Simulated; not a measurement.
The cost of calculations on C3H5Si

C3H5Si has 9 atoms, and is taken here with a charge of +1 and with spin multiplicity 1. A run at the CCSD(T)/def2-TZVPP level (205 basis functions) finished in 51 s, on 2 threads of an Arm Neoverse V2. Every run below took under a minute.

Neighbour distances: Si–C 1.91 Å, C–C 1.34 to 1.37 Å, Si–H 1.47 to 1.48 Å, C–H 1.08 Å. Single points, computed with an electronic-structure code. Settings: def2-TZVPP (205 functions). Each one ran with 2 threads of an Arm Neoverse V2.

Method     Energy (hartree)  Correlation energy (hartree)  HOMO–LUMO gap (eV)  Wall time  Notes
PBE-D4     −406.18752        –                             –                   2.0 s
r²SCAN-D4  −406.39540        –                             –                   3.9 s
B3LYP-D4   −406.53116        –                             –                   2.6 s
PBE0-D4    −406.23160        –                             7.32                2.6 s
ωB97M-V    −406.42163        –                             –                   8.5 s
CCSD(T)    −405.78484        −0.60679                      –                   51 s       8 frozen orbitals

On like hardware and at like settings, r²SCAN-D4 took about 2.0 times as long as PBE-D4, ωB97M-V about 4.3 times and CCSD(T) about 25 times.

The CCSD(T) run was launched with:
    dft run in.yaml --threads 2 --pin off --events-out ev --progress --plain --max-ram 4352MiB

Times are wall-clock times, each measured once on a shared host, where other jobs can slow it. The program was a development build of December 2026, and later builds may differ in speed. Unless noted, its times include a search for a lower state from other starts. Results belong to these settings; their convergence is not shown here.
